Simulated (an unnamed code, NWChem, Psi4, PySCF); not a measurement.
# Timings for C2HO: PBE, CCSD(T) and more

C2HO (SMILES C#C[O]) has 4 atoms, and is taken here as neutral and with spin multiplicity 2. A run at the CCSD(T)/cc-pVTZ level (104 basis functions) took 70 s in the unnamed code, on 1 thread of an Arm Neoverse V1.

Neighbour distances: C–O 1.17 Å, C–C 1.29 Å, C–H 1.07 Å. Single points, run with the unnamed code.

| Method | Basis | Energy (hartree) | Correlation energy (hartree) | Wall time | Hardware | Notes |
| --- | --- | --- | --- | --- | --- | --- |
| BLYP | cc-pVTZ (104 functions) | −151.95936 | – | 8.1 s | 1 thread, Arm Neoverse V1 | unrestricted |
| PBE | cc-pVTZ (104 functions) | −151.81198 | – | 8.1 s | 1 thread, Arm Neoverse V1 | unrestricted |
| r²SCAN | cc-pVTZ (104 functions) | −151.90626 | – | 18 s | 1 thread, Arm Neoverse V1 | unrestricted |
| HF | cc-pVTZ (104 functions) | −151.14059 | – | 7.2 s | 1 thread, Arm Neoverse V1 | unrestricted |
| B3LYP | cc-pVTZ (104 functions) | −151.98644 | – | 13 s | 1 thread, Arm Neoverse V1 | unrestricted |
| PBE0 | cc-pVTZ (104 functions) | −151.80699 | – | 12 s | 1 thread, Arm Neoverse V1 | unrestricted |
| ωB97M-V | cc-pVTZ (104 functions) | −151.93120 | – | 71 s | 1 thread, Arm Neoverse V1 | unrestricted |
| B2PLYP | cc-pVTZ (104 functions) | −151.86954 | – | 16 s | 1 thread, Arm Neoverse V1 | 3 frozen orbitals; unrestricted |
| MP2 | cc-pVTZ (104 functions) | −151.64202 | −0.50143 | 6.0 s | 1 thread, Arm Neoverse V1 | 3 frozen orbitals; unrestricted |
| RPA@PBE | cc-pVTZ (104 functions) | −151.90706 | −0.80230 | 16 s | 1 thread, Arm Neoverse V1 | 3 frozen orbitals; unrestricted |
| FIC-NEVPT4(SD)(5,6) | x2c-SVPall (47 functions) | −151.47557 | – | 3.9 s | 1 thread, Arm Neoverse V2 | restricted open-shell |
| CCSD(T) | cc-pVTZ (104 functions) | −151.68043 | −0.53983 | 70 s | 1 thread, Arm Neoverse V1 | 3 frozen orbitals; unrestricted |
| CCSDT | STO-3G (16 functions) | −149.28410 | −0.19531 | 1.4 s | 1 thread, Arm Neoverse V1 | 3 frozen orbitals; unrestricted |
| CCSDT(Q) | STO-3G (16 functions) | −149.28497 | −0.19618 | 1.7 s | 1 thread, Arm Neoverse V1 | 3 frozen orbitals; unrestricted |
| CCSDTQ | STO-3G (16 functions) | −149.28503 | −0.19624 | 72 s | 1 thread, Arm Neoverse V1 | 3 frozen orbitals; unrestricted |
| full CI | STO-3G (16 functions) | −149.28511 | – | 35 s | 1 thread, Arm Neoverse V1 | 3 frozen orbitals; unrestricted |

No ratio to PBE/cc-pVTZ is drawn for the higher levels, because of different hardware or settings or searches for a lower state. ⟨S²⟩ of the unrestricted determinant reaches 1.18, against 0.75 for a pure spin state. MP2/cc-pVTZ gives 93 % of the correlation energy of CCSD(T)/cc-pVTZ. The T1 diagnostic reaches 0.061, so coupled cluster is less dependable here than usual.

The geometry is the same as above. Single points, computed with Psi4 1.11. Settings: unrestricted.

| Method | Basis | Energy (hartree) | Correlation energy (hartree) | Dipole (D) | Hardware | Notes |
| --- | --- | --- | --- | --- | --- | --- |
| PBE | cc-pVTZ (104 functions) | −151.81198 | – | 1.51 | 1 thread, Intel Xeon Platinum 8488C (Sapphire Rapids) | also forces |
| r²SCAN | cc-pVTZ (104 functions) | −151.90626 | – | 1.58 | 1 thread, Intel Xeon Platinum 8488C (Sapphire Rapids) |  |
| PBE0 | cc-pVTZ (104 functions) | −151.80699 | – | 1.65 | 1 thread, Intel Xeon 6975P-C (Granite Rapids) |  |
| B2PLYP | cc-pVTZ (104 functions) | −151.86954 | – | – | 1 thread, AMD EPYC 7R43 (Zen 3) | 3 frozen orbitals; density fitting for correlation |
| MP2 | cc-pVQZ (195 functions) | −151.68866 | −0.53721 | – | 1 thread, Intel Xeon Platinum 8488C (Sapphire Rapids) | 3 frozen orbitals; density fitting; density fitting for correlation |
| MP3 | cc-pVTZ (104 functions) | −151.64761 | −0.50701 | – | 1 thread, Intel Xeon 6975P-C (Granite Rapids) | 3 frozen orbitals |
| CCSD(T) | 6-31+G* (59 functions) | −151.52213 | −0.43578 | – | 1 thread, AMD EPYC 9R45 (Zen 5) | 3 frozen orbitals; Cartesian functions |

No ratio to PBE/cc-pVTZ is drawn for the higher levels, since the runs differ in hardware or settings.

The geometry is the same as above. Single points, run with NWChem 7.3.0. Settings: unrestricted.

| Method | Basis | Energy (hartree) | Correlation energy (hartree) | Dipole (D) | Hardware | Notes |
| --- | --- | --- | --- | --- | --- | --- |
| PBE | cc-pVTZ (104 functions) | −151.81198 | – | 1.51 | 1 thread, Intel Xeon 6975P-C (Granite Rapids) | also forces |
| r²SCAN | cc-pVTZ (104 functions) | −151.90624 | – | 1.58 | 1 thread, AMD EPYC 7R13 (Zen 3) | also forces |
| HF | cc-pVTZ (104 functions) | −151.14059 | – | – | 1 thread, Intel Xeon Platinum 8259CL (Cascade Lake) | also forces |
| B3LYP | cc-pVTZ (104 functions) | −151.98644 | – | 1.65 | 1 thread, Intel Xeon 6975P-C (Granite Rapids) | also forces |
| B2GP-PLYP | def2-SVP (47 functions) | −151.62276 | – | – | 1 thread, AMD EPYC 7B13 (Zen 3) | 3 frozen orbitals |
| MP2 | cc-pVTZ (104 functions) | −151.64202 | −0.50143 | – | 1 thread, Intel Xeon Platinum 8259CL (Cascade Lake) | 3 frozen orbitals; also forces |
| CCSD | aug-cc-pVDZ (78 functions) | −151.54461 | −0.43884 | – | 1 thread, AMD EPYC 9R14 (Zen 4) | 3 frozen orbitals |

No ratio to PBE/cc-pVTZ is drawn for the higher levels, because of different hardware or settings or possibly different loads on the hosts.

The geometry is the same as above. Single points, computed with PySCF 2.14.0. Settings: STO-6G (16 functions); unrestricted. Each run used 1 thread of an Arm Neoverse V1.

| Method | Energy (hartree) | Correlation energy (hartree) | Dipole (D) | Notes |
| --- | --- | --- | --- | --- |
| PBE | −151.19925 | – | 1.01 |  |
| r²SCAN | −151.31584 | – | 1.05 |  |
| PBE0 | −151.20525 | – | 1.09 |  |
| B2PLYP | −151.14793 | – | – | 3 frozen orbitals |
| MP2 | −150.67543 | −0.13091 | – | 3 frozen orbitals |
| CISD | −150.71195 | −0.16743 | – | 3 frozen orbitals |
| CCSD(T) | −150.73804 | −0.19351 | – | 3 frozen orbitals |
| CCSDT | −150.74083 | −0.19631 | – | 3 frozen orbitals |

⟨S²⟩ of the unrestricted determinant reaches 1.22, against 0.75 for a pure spin state. CCSDT lies 2.79 millihartree below CCSD(T). The T1 diagnostic reaches 0.064, so coupled cluster is less dependable here than usual.

The CCSD(T)/cc-pVTZ run was launched with `dft run in.yaml --threads 1 --pin off --max-ram 3480MiB --events-out events.jsonl --progress --plain --runs-dir runs`.

Each time is the wall time of a single run on a host shared with other jobs, which makes it rough. The times of the unnamed code are those of a development build of December 2026. Unless noted, its times include a search for a lower state from other starts. Results belong to these settings; their convergence is not shown here.
